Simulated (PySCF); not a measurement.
# What KT3 and PBE0 cost for C4H3FN2Se

C4H3FN2Se (SMILES Fc1cc([SeH])ncn1) has 11 atoms, and is taken here as neutral and with spin multiplicity 1. A run at the PBE0/def2-SVP level (145 basis functions) finished in 8.0 s in PySCF, on 1 thread of an Intel Xeon Platinum 8488C (Sapphire Rapids). Every run below took under a minute.

Neighbour distances include: C–Se 1.88 Å, C–F 1.33 Å, C–N 1.31 to 1.33 Å, C–C 1.38 to 1.39 Å. Single point, computed with PySCF 2.14.0 (with in-house routines). Settings: def2-SVP (145 functions); density fitting; continuum solvent, acetonitrile. PBE0 took 8.0 s on 1 thread of an Intel Xeon Platinum 8488C (Sapphire Rapids). Result: energy −2763.89105 hartree, HOMO–LUMO gap 5.78 eV, dipole 3.24 D.

The geometry is the same as above. NMR calculation, run with PySCF 2.14.0 (with in-house routines). Settings: pcSseg-1 (175 functions); density fitting; continuum solvent, acetonitrile. KT3 took 18 s on 1 thread of an Intel Xeon Platinum 8488C (Sapphire Rapids). Result: mean C shielding 35.6 ppm, mean H shielding 24.95 ppm, HOMO–LUMO gap 3.93 eV.

Times are wall-clock times, each measured once on a shared host, where other jobs can slow it. Results belong to these settings; their convergence is not shown here.
